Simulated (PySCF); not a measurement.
# EuNO2: results and run times by method

EuNO2 has 4 atoms, and is taken here with a charge of +2 and with spin multiplicity 1. A run at the PBE0 level (75 basis functions) needed 2.2 s in PySCF, on 2 threads of an Arm Neoverse V2, building on an earlier run. Every run below took under ten seconds.

Neighbour distances: Eu–O 2.22 Å, Eu–N 2.70 Å, N–O 1.29 Å. Single points with forces, run with PySCF 2.14.0. Settings: Eu lcecp-1-SVP with ECP52, O def2-SVP, N def2-SVP (75 functions); density fitting; 6 f electrons in the core, outside the multiplicity; started from an earlier run. Each one ran with 2 threads of an Arm Neoverse V2.

| Method | Energy (hartree) | HOMO–LUMO gap (eV) | Wall time |
| --- | --- | --- | --- |
| PBE | −239.40695 | 2.17 | 2.5 s |
| M06-L | −239.57762 | 2.69 | 3.4 s |
| HF | −238.15690 | 12.13 | 1.2 s |
| PBE0 | −239.35963 | 4.73 | 2.2 s |

No ratio to PBE is drawn for M06-L or PBE0, because of a start from an earlier run.

The PBE0 run was launched with `OMP_NUM_THREADS=2 python run.py`.

Each time is the wall time of a single run on a host shared with other jobs, which makes it rough. Results belong to these settings; their convergence is not shown here.
